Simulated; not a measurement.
# Timings for C6H19AlOSi: PBE, CCSD(T) and more

C6H19AlOSi has 28 atoms, and is taken here as neutral and with spin multiplicity 1. A run at the CCSD(T)/def2-TZVPP level finished in 73 s, on one NVIDIA H100 GPU and 4 threads of an AMD EPYC 7R13 (Zen 3). Every run below took under five minutes.

Neighbour distances include: Si–O 1.68 Å, Al–O 1.93 Å, Al–C 1.97 to 2.12 Å, C–C 1.53 Å. The geometry comes from a search for a transition state. Single points, run with an electronic-structure code. Settings: def2-TZVPP. Each one ran with one NVIDIA H100 GPU and 4 threads of an AMD EPYC 7R13 (Zen 3).

| Method | Energy (hartree) | Dipole (D) | Wall time | Notes |
| --- | --- | --- | --- | --- |
| PBE-D4 | −846.70089 | 1.18 | 2.4 s | also forces |
| r²SCAN-D4 | −847.16723 | 1.23 | 2.9 s | also forces |
| B3LYP-D4 | −847.50471 | 1.26 | 2.9 s | also forces |
| PBE0-D4 | −846.80123 | 1.25 | 2.4 s | also forces |
| ωB97M-V | −847.18238 | 1.29 | 4.2 s | also forces |
| B2PLYP | −846.87379 | – | 3.4 s |  |
| MP2 | −845.69613 | – | 2.1 s |  |
| CCSD(T) | −845.86050 | – | 73 s |  |

No ratio to PBE-D4 is drawn for the higher levels, because of different settings or a GPU on a shared host.

Each time is the wall time of a single run on a shared host, where other jobs can slow it. Other jobs may have used the GPU too. The program was a development build of December 2026, and later builds may differ in speed. Unless noted, its times include a search for a lower state from other starts. Results belong to these settings; their convergence is not shown here.
